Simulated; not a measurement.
# Timings for In3N4: PBE, PBE0 and more

In3N4 has 7 atoms, and is taken here as neutral and with spin multiplicity 2. A run at the PBE0-D4/def2-TZVPD level (316 basis functions) took 62 s, on 4 threads of an Arm Neoverse V2. Every run below took under five minutes.

Neighbour distances: In–N 2.31 Å, N–N 1.33 Å. Single points, computed with an electronic-structure code. Settings: def2-TZVPD (316 functions); unrestricted; no search from other starts; core potential. Each one ran with 4 threads of an Arm Neoverse V2.

| Method | Energy (hartree) | Wall time | Notes |
| --- | --- | --- | --- |
| PBE-D4 | −789.26747 | 32 s | started from an earlier run |
| r²SCAN-D4 | −789.56620 | 1.9 min | started from an earlier run |
| PBE0-D4 | −789.21575 | 62 s |  |

No ratio to PBE-D4 is drawn for r²SCAN-D4 or PBE0-D4, because of different settings or a start from an earlier run.

The PBE0-D4 run was launched with `dft run in.yaml --threads 4 --pin off --events-out ev --progress --plain --max-ram 8704MiB`.

Times are wall-clock times, each measured once on a host shared with other jobs, which makes it rough. The times of the program are those of a development build of December 2026. The results hold for the settings shown, and need not be converged.
